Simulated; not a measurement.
# BGePH2F: results and run times by method

BGePH2F (SMILES FB=[PH]=[GeH+]) has 6 atoms, and is taken here with a charge of +1 and with spin multiplicity 1. A run at the r²SCAN-D4/def2-SVP level (88 basis functions) finished in 4.2 s, on 2 threads of an Intel Xeon at 2.5 GHz (Skylake/Cascade Lake). Every run below took under ten seconds.

Neighbour distances include: Ge–P 2.42 Å, B–P 1.75 Å, B–F 1.25 Å, Ge–H 1.62 Å. Single points, computed with an electronic-structure code. Each one ran with 2 threads of an Intel Xeon at 2.5 GHz (Skylake/Cascade Lake).

| Method | Basis | Energy (hartree) | Wall time | Notes |
| --- | --- | --- | --- | --- |
| r²SCAN-D4 | def2-SVP (88 functions) | −2543.41402 | 4.2 s | no search from other starts |
| HF | STO-3G (39 functions) | −2512.05310 | 1.6 s |  |

No ratio is drawn from the two times, since the runs differ in settings.

The r²SCAN-D4/def2-SVP run was launched with `dft run input.yaml --threads 2 --pin off --max-ram 4350MiB --events-out events.jsonl --progress --plain --runs-dir runs`.

Each time is the wall time of a single run on a shared host, where other jobs can slow it. The times of the program are those of a development build of December 2026. Unless noted, its times include a search for a lower state from other starts. The results hold for the settings shown, and need not be converged.
